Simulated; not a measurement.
# Timings for C7B: PBE, PBE0 and more

C7B has 8 atoms, and is taken here with a charge of +1 and with spin multiplicity 3, which need not be its ground state. A run at the PBE0-D4/def2-TZVP level (248 basis functions) needed 8.5 s, on 4 threads of an Arm Neoverse V2. Every run below took under ten seconds.

Neighbour distances: C–C 1.29 to 1.36 Å, B–C 1.45 to 1.94 Å. Single points, computed with an electronic-structure code. Settings: def2-TZVP (248 functions); unrestricted; no search from other starts. Each one ran with 4 threads of an Arm Neoverse V2.
- PBE-D4 (started from an earlier run): 4.3 s; energy −290.64795 hartree
- HF (started from an earlier run): 9.5 s; energy −289.22277 hartree
- PBE0-D4: 8.5 s; energy −290.63585 hartree

No ratio to PBE-D4 is drawn for PBE0-D4, since the runs differ in settings. ⟨S²⟩ of the unrestricted determinant reaches 3.52, against 2.00 for a pure spin state.

The PBE0-D4 run was launched with `dft run in.yaml --threads 4 --pin off --events-out ev --progress --plain --max-ram 4787MiB`.

Times are wall-clock times, each measured once on a host shared with other jobs, which makes it rough. The program was a development build of December 2026, and later builds may differ in speed. The results hold for the settings shown, and need not be converged.
